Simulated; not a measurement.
How long does CCSDT(Q) take for GaBHCl?

GaBHCl has 4 atoms, and is taken here with a charge of +1 and with spin multiplicity 2. A run at the CCSDT(Q)/cc-pVDZ level (64 basis functions) took 68 s, on 1 thread of an Arm Neoverse V1. Every run below took under five minutes.

Neighbour distances: Ga–Cl 2.11 Å, Ga–B 1.91 Å, B–H 1.18 Å. Single points, run with an electronic-structure code. Settings: cc-pVDZ (64 functions); unrestricted. Hardware for each run: 1 thread of an Arm Neoverse V1.

Method    Energy (hartree)  Correlation energy (hartree)  Wall time  Notes
BLYP      −2410.18326       –                             5.0 s
PBE       −2409.60036       –                             5.0 s
r²SCAN    −2410.06423       –                             14 s
HF        −2407.68635       –                             3.1 s
B3LYP     −2410.19239       –                             3.8 s
PBE0      −2409.68473       –                             4.8 s
ωB97M-V   −2409.98501       –                             21 s
B2PLYP    −2409.53466       –                             5.5 s      20 frozen orbitals
MP2       −2407.92961       −0.24325                      3.2 s      15 frozen orbitals; no search from other starts; also forces
RPA@PBE   −2408.06542       −0.41758                      10 s       20 frozen orbitals
CCSD(T)   −2407.95040       −0.26404                      14 s       20 frozen orbitals
CCSDT(Q)  −2407.95211       −0.26575                      68 s       20 frozen orbitals

No ratio to PBE is drawn for the higher levels, because of different settings or searches for a lower state. CCSDT(Q) lies 1.71 millihartree below CCSD(T).

The CCSDT(Q) run was launched with:
    dft run in.yaml --threads 1 --pin off --events-out ev --progress --plain --max-ram 2393MiB

Times are wall-clock times, each measured once on a host shared with other jobs, which makes it rough. The times of the program are those of a development build of December 2026. Unless noted, its times include a search for a lower state from other starts. Results belong to these settings; their convergence is not shown here.
